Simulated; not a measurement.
# How long does B2GP-PLYP take for C3H7NO2?

C3H7NO2 has 13 atoms, and is taken here with a charge of −1 and with spin multiplicity 2. A run at the B2GP-PLYP/aug-cc-pVDZ level (201 basis functions) finished in 39 s, on 4 threads of an Arm Neoverse V2. Every run below took under five minutes.

Neighbour distances include: C–O 1.37 Å, C–N 1.40 Å, C–C 1.33 to 1.49 Å, O–H 0.96 Å. Single points, computed with an electronic-structure code. Settings: unrestricted. Each one ran with 4 threads of an Arm Neoverse V2.
- B3LYP5 (aug-cc-pVTZ, 437 functions): 92 s; energy −323.65669 hartree
- B2GP-PLYP (aug-cc-pVDZ, 201 functions; 6 frozen orbitals): 39 s; energy −323.36180 hartree

No cost ratio is given, since the runs differ in settings.

The B2GP-PLYP/aug-cc-pVDZ run was launched with `dft run in.yaml --threads 4 --pin off --events-out ev --progress --plain --max-ram 10444MiB`.

Times are wall-clock times, each measured once on a shared host, where other jobs can slow it. The times of the program are those of a development build of December 2026. Unless noted, its times include a search for a lower state from other starts. Results belong to these settings; their convergence is not shown here.
